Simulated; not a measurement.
# The cost of calculations on C4H5FGeS

C4H5FGeS (SMILES Fc1cc[c]([GeH3])s1) has 12 atoms, and is taken here as neutral and with spin multiplicity 1. A run at the CCSD(T)/def2-SVP level (145 basis functions) needed 70 s, on 2 threads of an Arm Neoverse V1. Every run below took under five minutes.

Neighbour distances include: Ge–C 1.95 Å, C–S 1.74 to 1.75 Å, C–F 1.33 Å, C–C 1.37 to 1.43 Å. Single points, run with an electronic-structure code. Hardware for each run: 2 threads of an Arm Neoverse V1.

| Method | Basis | Energy (hartree) | Correlation energy (hartree) | Wall time | Notes |
| --- | --- | --- | --- | --- | --- |
| MP2 | def2-TZVPP (315 functions) | −2728.10147 | −1.31219 | 20 s | 19 frozen orbitals |
| CCSD(T) | def2-SVP (145 functions) | −2727.23510 | −1.14679 | 70 s | 19 frozen orbitals |

No ratio is drawn from the two times, since the runs differ in settings.

Another geometry was used too. Neighbour distances include: Ge–C 1.93 Å, C–S 1.73 Å, C–F 1.33 Å, C–C 1.36 to 1.41 Å. Single point, computed with an electronic-structure code. Settings: def2-SVP (145 functions); no search from other starts. r²SCAN-D4 took 4.2 s on 2 threads of an Arm Neoverse V1. Result: energy −2729.69878 hartree, HOMO–LUMO gap 4.62 eV.

The CCSD(T)/def2-SVP run was launched with `dft run input.yaml --threads 2 --pin off --max-ram 5220MiB --events-out events.jsonl --progress --plain --runs-dir runs`.

Each time is the wall time of a single run on a shared host, where other jobs can slow it. The program was a development build of December 2026, and later builds may differ in speed. Unless noted, its times include a search for a lower state from other starts. The results hold for the settings shown, and need not be converged.
